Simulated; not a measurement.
# CsPbI3 at 3 levels of theory: results, times and hardware

The system is a crystal of composition CsPbI3. A relaxation of cell and atoms at the r²SCAN level (20 atoms, 4×4×4 k mesh) took 21 min, on 8 threads of an Intel Xeon at 2.5 GHz (Skylake/Cascade Lake).

Starting cell: 20 atoms, space group Pnma, edges of 9.119, 12.646 and 8.725 Å, angles of 90°, 50.31 Å³ per atom. Relaxations of cell and atoms, run with an electronic-structure code. Settings: a 4×4×4 k mesh; no spin polarisation. Hardware for each run: 8 threads of an Intel Xeon at 2.5 GHz (Skylake/Cascade Lake).
- LDA (plane waves to 420 eV with PAW): 16 min; relaxed volume 43.34 Å³/atom, gap 1.56 eV
- PBE-D3(BJ) (plane waves to 420 eV with PAW): 13 min; relaxed volume 47.21 Å³/atom, gap 1.80 eV
- r²SCAN (plane waves to 500 eV with PAW): 21 min; relaxed volume 48.84 Å³/atom, gap 2.10 eV

No ratio to PBE-D3(BJ) is drawn for r²SCAN, since the runs differ in settings.

The r²SCAN run was launched with `dft run input.yaml --threads 8 --pin off --max-ram 22528MiB --backend cpu --events-out ev --progress --plain --runs-dir out`.

Each time is the wall time of a single run on a host shared with other jobs, which makes it rough. The program was a development build of December 2026, and later builds may differ in speed. Gaps are read on the k mesh, which can miss the band edges. Results belong to these settings; their convergence is not shown here.
